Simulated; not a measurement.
# What PBE and PBE0 cost for In8

In8 has 8 atoms, and is taken here with a charge of −1 and with spin multiplicity 2. A run at the PBE0-D4/def2-SVP level (208 basis functions) needed 37 s, on 4 threads of an Arm Neoverse V1.

Neighbour distances: In–In 2.83 to 3.14 Å. Single points, computed with an electronic-structure code. Settings: def2-SVP (208 functions); unrestricted; no search from other starts; core potential. Hardware for each run: 4 threads of an Arm Neoverse V1.

| Method | Energy (hartree) | Wall time | Notes |
| --- | --- | --- | --- |
| PBE-D4 | −1521.48527 | 14 s | started from an earlier run |
| HF | −1513.88147 | 33 s | started from an earlier run |
| PBE0-D4 | −1521.44180 | 37 s |  |

No ratio to PBE-D4 is drawn for PBE0-D4, since the runs differ in settings. ⟨S²⟩ of the unrestricted determinant reaches 2.66, against 0.75 for a pure spin state.

The PBE0-D4 run was launched with `dft run in.yaml --threads 4 --pin off --events-out ev --progress --plain --max-ram 6963MiB`.

Times are wall-clock times, each measured once on a shared host, where other jobs can slow it. The times of the program are those of a development build of December 2026. The results hold for the settings shown, and need not be converged.
